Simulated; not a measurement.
# The cost of calculations on LaF3

The system is a crystal of composition LaF3. A run at the HSE06 level (4 atoms, 4×4×4 k mesh) took 13 min, on 1 thread of an Intel Xeon at 2.5 GHz (Skylake/Cascade Lake).

Cell: 4 atoms, space group Pm-3m, edges of 4.690 Å, angles of 90°, 25.79 Å³ per atom. Single points with forces, stress, bands on a path, DOS, populations and fields on a grid, run with an electronic-structure code. Settings: plane waves to 420 eV with PAW; no spin polarisation. Hardware for each run: 1 thread of an Intel Xeon at 2.5 GHz (Skylake/Cascade Lake).
- PBE (6×6×6 mesh; also Bader charges): 82 s; gap 6.76 eV, pressure 0.0 GPa
- HSE06 (4×4×4 mesh): 13 min; gap 8.71 eV, pressure −0.7 GPa

No ratio is drawn from the two times, since the runs differ in settings.

The HSE06 run was launched with `dft run input.yaml --threads 1 --pin off --max-ram 2560MiB --backend cpu --events-out ev --progress --plain --runs-dir out`.

Each time is the wall time of a single run on a shared host, where other jobs can slow it. The times of the program are those of a development build of December 2026. Gaps are read on the k mesh, which can miss the band edges. Results belong to these settings; their convergence is not shown here.
